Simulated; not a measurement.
# The cost of calculations on CH4FSi

CH4FSi (SMILES F[CH+][SiH3]) has 7 atoms, and is taken here with a charge of +1 and with spin multiplicity 1. A run at the r²SCAN-D4/def2-SVP level (66 basis functions) finished in 1.6 s, on 1 thread of an Arm Neoverse V1.

Neighbour distances: Si–C 1.94 Å, C–F 1.26 Å, Si–H 1.45 to 1.48 Å, C–H 1.10 Å. Single points, computed with an electronic-structure code. Each one ran with 1 thread of an Arm Neoverse V1.
- r²SCAN-D4 (def2-SVP, 66 functions; no search from other starts): 1.6 s; energy −429.15885 hartree
- HF (STO-3G, 23 functions): 0.12 s; energy −423.10668 hartree

No cost ratio is given, since the runs differ in settings.

The r²SCAN-D4/def2-SVP run was launched with `dft run input.yaml --threads 1 --pin off --max-ram 2610MiB --events-out events.jsonl --progress --plain --runs-dir runs`.

Times are wall-clock times, each measured once on a host shared with other jobs, which makes it rough. The program was a development build of December 2026, and later builds may differ in speed. Unless noted, its times include a search for a lower state from other starts. Results belong to these settings; their convergence is not shown here.
